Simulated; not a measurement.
# Zr2S4 at 7 levels of theory: results, times and hardware

Zr2S4 has 6 atoms, and is taken here as neutral and with spin multiplicity 3, which need not be its ground state. A run at the CCSD(T)/def2-SVP level (134 basis functions) finished in 92 s, on 4 threads of an Intel Xeon Platinum 8488C (Sapphire Rapids), building on an earlier run.

Neighbour distances: Zr–Zr 2.73 Å, Zr–S 2.40 to 2.49 Å. Single points, computed with an electronic-structure code. Settings: unrestricted; no search from other starts; core potential; started from an earlier run. Hardware for each run: 4 threads of an Intel Xeon Platinum 8488C (Sapphire Rapids).

| Method | Basis | Energy (hartree) | Correlation energy (hartree) | Wall time | Notes |
| --- | --- | --- | --- | --- | --- |
| PBE-D4 | def2-TZVP (228 functions) | −1686.55669 | – | 19 s |  |
| r²SCAN-D4 | def2-TZVP (228 functions) | −1687.13794 | – | 39 s |  |
| CAM-B3LYP-D4 | def2-TZVP (228 functions) | −1687.12536 | – | 53 s |  |
| PBE0-D4 | def2-TZVP (228 functions) | −1686.61860 | – | 35 s |  |
| ωB97M-V | def2-TZVP (228 functions) | −1686.92238 | – | 2.1 min |  |
| MP2 | def2-TZVP (228 functions) | −1684.75740 | −1.26210 | 20 s | 20 frozen orbitals |
| CCSD(T) | def2-SVP (134 functions) | −1683.97486 | −1.04507 | 92 s | 20 frozen orbitals |

No ratio to PBE-D4/def2-TZVP is drawn for the higher levels, because of different settings or a start from an earlier run.

The CCSD(T)/def2-SVP run was launched with `dft run in.yaml --threads 4 --pin off --events-out ev --progress --plain --max-ram 4787MiB`.

Each time is the wall time of a single run on a shared host, where other jobs can slow it. The program was a development build of December 2026, and later builds may differ in speed. Results belong to these settings; their convergence is not shown here.
